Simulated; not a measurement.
# How long does r²SCAN take for Sc2RuGa?

The system is a crystal of composition Sc2RuGa. A relaxation of cell and atoms at the r²SCAN level (4 atoms, 12×12×12 k mesh) finished in 89 s, on 1 thread of an Arm Neoverse V1. Every run below took under five minutes.

Starting cell: 4 atoms, space group Fm-3m, edges of 4.620 Å, angles of 60°, 17.43 Å³ per atom. Relaxations of cell and atoms, computed with an electronic-structure code. Settings: a 12×12×12 k mesh; no spin polarisation.

| Method | Basis | Relaxed volume (Å³/atom) | Gap (eV) | Wall time | Hardware |
| --- | --- | --- | --- | --- | --- |
| PBE | PAW, 420 eV | 17.64 | none | 33 s | 1 thread, Arm Neoverse V2 |
| r²SCAN | PAW, 500 eV | 17.37 | none | 89 s | 1 thread, Arm Neoverse V1 |

No cost ratio is given, since the runs differ in hardware and settings.

The r²SCAN run was launched with `dft run input.yaml --threads 1 --pin off --max-ram 2560MiB --backend cpu --events-out ev --progress --plain --runs-dir out`.

Times are wall-clock times, each measured once on a host shared with other jobs, which makes it rough. The times of the program are those of a development build of December 2026. Results belong to these settings; their convergence is not shown here.
